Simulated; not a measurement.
# How long does CCSD(T) take for C5H3NS2?

C5H3NS2 (SMILES N#Cc1ccc(S)s1) has 11 atoms, and is taken here as neutral and with spin multiplicity 1. A run at the CCSD(T)/def2-SVP level (135 basis functions) took 50 s, on 2 threads of an Arm Neoverse V1. Every run below took under a minute.

Neighbour distances include: C–S 1.74 to 1.76 Å, C–N 1.16 Å, C–C 1.38 to 1.42 Å, S–H 1.36 Å. Single points, computed with an electronic-structure code. Each one ran with 2 threads of an Arm Neoverse V1.

| Method | Basis | Energy (hartree) | Correlation energy (hartree) | Wall time | Notes |
| --- | --- | --- | --- | --- | --- |
| MP2 | def2-TZVPP (312 functions) | −1041.98779 | −1.31246 | 20 s | 16 frozen orbitals |
| CCSD(T) | def2-SVP (135 functions) | −1041.26840 | −1.14957 | 50 s | 16 frozen orbitals |

No cost ratio is given, since the runs differ in settings.

Another geometry was used too. Neighbour distances include: C–S 1.73 to 1.75 Å, C–N 1.15 Å, C–C 1.37 to 1.40 Å, S–H 1.33 Å. Single point, run with an electronic-structure code. Settings: def2-SVP (135 functions); no search from other starts. r²SCAN-D4 took 0.76 s on 4 threads of an AMD EPYC 9R45 (Zen 5). Result: energy −1042.81712 hartree.

The CCSD(T)/def2-SVP run was launched with `dft run input.yaml --threads 2 --pin off --max-ram 5220MiB --events-out events.jsonl --progress --plain --runs-dir runs`.

Each time is the wall time of a single run on a host shared with other jobs, which makes it rough. The times of the program are those of a development build of December 2026. Unless noted, its times include a search for a lower state from other starts. The results hold for the settings shown, and need not be converged.
